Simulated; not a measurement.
# C2NaOTe at 2 levels of theory: results, times and hardware

C2NaOTe has 5 atoms, and is taken here with a charge of −1 and with spin multiplicity 1. A run at the r²SCAN-D4/def2-SVPD level (116 basis functions) took 4.5 s, on 2 threads of an Arm Neoverse V1. Every run below took under ten seconds.

Neighbour distances include: C–Te 2.23 to 2.39 Å, Na–O 2.74 Å, Na–C 2.27 to 2.33 Å, C–O 1.25 Å. Single points, run with an electronic-structure code. Each one ran with 2 threads of an Arm Neoverse V1.

| Method | Basis | Energy (hartree) | Wall time | Notes |
| --- | --- | --- | --- | --- |
| r²SCAN-D4 | def2-SVPD (116 functions) | −581.56333 | 4.5 s | no search from other starts; core potential |
| HF | STO-3G (51 functions) | −6855.36200 | 0.36 s |  |

No ratio is drawn from the two times, since the runs differ in settings.

The r²SCAN-D4/def2-SVPD run was launched with `dft run input.yaml --threads 2 --pin off --max-ram 4350MiB --events-out events.jsonl --progress --plain --runs-dir runs`.

Times are wall-clock times, each measured once on a host shared with other jobs, which makes it rough. The times of the program are those of a development build of December 2026. Unless noted, its times include a search for a lower state from other starts. Results belong to these settings; their convergence is not shown here.
